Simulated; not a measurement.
Si12NHO23 at 3 levels of theory: results, times and hardware

The system is a supercell of composition Si12NHO23. A run at the HSE06 level (37 atoms, 1×1×1 shifted k mesh) needed 24 s, on 8 threads of an Arm Neoverse V2, building on an earlier run. Every run below took under a minute.

Cell: 37 atoms, edges of 7.454, 7.454 and 10.042 Å, angles of 70.3°, 70.3° and 71.4°, 13.00 Å³ per atom. Single points with forces, run with an electronic-structure code. Settings: a 1×1×1 shifted k mesh; no spin polarisation. Hardware for each run: 8 threads of an Arm Neoverse V2.

Method  Basis                         Gap (eV)  Largest force (eV/Å)  Wall time  Notes
PBE     PAW (an earlier set), 550 eV  5.36      0.025                 6.5 s
r²SCAN  PAW (an earlier set), 500 eV  5.93      0.304                 6.0 s
HSE06   PAW (an earlier set), 420 eV  7.02      0.381                 24 s       started from an earlier run; also populations and analysis of states

No ratio to PBE is drawn for r²SCAN or HSE06, since the runs differ in settings.

The HSE06 run was launched with:
    dft run input.yaml --threads 8 --pin off --max-ram 19783MiB --backend cpu --events-out ev --progress --plain --runs-dir out

Times are wall-clock times, each measured once on a host shared with other jobs, which makes it rough. The times of the program are those of a development build of December 2026. Gaps lie between the cell's highest filled and lowest empty level on the k mesh. The 1×1×1 mesh is coarse, and a denser one would cost more. Results belong to these settings; their convergence is not shown here.
